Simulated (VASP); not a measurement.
# Ge2Si30C32 at 5 levels of theory: results, times and hardware

The system is a supercell of composition Ge2Si30C32. A run at the HSE06 level (64 atoms, 1×1×1 k mesh) took 13 min in VASP, with 1 MPI rank on an Intel Xeon.

Cell: 64 atoms, edges of 8.714 Å, angles of 90°, 10.34 Å³ per atom. Single points with forces and stress, run with VASP 6.6.1. Settings: no spin polarisation. Hardware for each run: 1 MPI rank on an Intel Xeon.
- PBE (plane waves to 520 eV with PAW (C, Ge_d, Si); 1×1×1 shifted mesh; symmetry off): 4.3 min; gap 2.48 eV, pressure 5.5 GPa, largest force 0.081 eV/Å
- PBEsol (plane waves to 520 eV with PAW (C, Ge_d, Si); 1×1×1 shifted mesh; symmetry off): 4.3 min; gap 2.37 eV, pressure 2.3 GPa, largest force 0.044 eV/Å
- r²SCAN (plane waves to 580 eV with PAW (C, Ge_d, Si); 1×1×1 shifted mesh; symmetry off): 11 min; gap 2.89 eV, pressure 1.7 GPa, largest force 0.062 eV/Å
- HSE06 (plane waves to 520 eV with PAW (C, Ge_d, Si); 1×1×1 mesh; PRECFOCK = Fast; also fields on a grid): 13 min; gap 2.24 eV, pressure 0.5 GPa, largest force 0.117 eV/Å
- PBE0 (plane waves to 520 eV with PAW (C, Ge_d, Si); 1×1×1 shifted mesh; PRECFOCK = Fast; symmetry off): 22 min; gap 4.29 eV, pressure 0.1 GPa, largest force 0.037 eV/Å

With matching settings and hardware, PBE0 took about 5.1 times as long as PBE. No ratio to PBE is drawn for r²SCAN or HSE06, since the runs differ in settings. The gap is 1.81 eV wider with PBE0 than with PBE. The times of r²SCAN, HSE06 and PBE0 include a first step with PBE, which took 4.4 min, 2.7 min and 3.9 min.

Each step of the HSE06 run was launched with `mpirun -np 1 vasp_gam > vasp.out`.

Each time is the wall time of a single run on a shared host, where other jobs can slow it. Gaps lie between the cell's highest filled and lowest empty level on the k mesh. The 1×1×1 mesh is coarse, and a denser one would cost more. Results belong to these settings; their convergence is not shown here.
